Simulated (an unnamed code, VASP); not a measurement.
# What r²SCAN cost for CaSi2

The system is a crystal of composition CaSi2. A relaxation of cell and atoms at the r²SCAN level (3 atoms, 6×6×6 k mesh) took 47 s in the unnamed code, on 1 thread of an Arm Neoverse V2.

Starting cell: 3 atoms, space group I4/mmm, edges of 4.898 Å, angles of 125.4°, 125.4° and 80.9°, 25.08 Å³ per atom. Relaxation of cell and atoms, computed with the unnamed code. Settings: plane waves to 500 eV with PAW; a 6×6×6 k mesh; no spin polarisation. r²SCAN took 47 s on 1 thread of an Arm Neoverse V2. Result: relaxed volume 24.10 Å³/atom, no gap.

Another cell: 3 atoms, space group I4/mmm, edges of 5.018 Å, angles of 130.6°, 130.6° and 72.4°, 23.73 Å³ per atom. Single point with forces and stress, computed with VASP 6.6.1. Settings: plane waves to 500 eV with PAW (Ca_sv, Si); a 6×6×6 k mesh; no spin polarisation; PBE. Result: no gap, pressure 0.1 GPa, largest force 0.036 eV/Å.

The r²SCAN run was launched with `dft run input.yaml --threads 1 --pin off --max-ram 2560MiB --backend cpu --events-out ev --progress --plain --runs-dir out`.

Each time is the wall time of a single run on a host shared with other jobs, which makes it rough. The times of the unnamed code are those of a development build of December 2026. The results hold for the settings shown, and need not be converged.
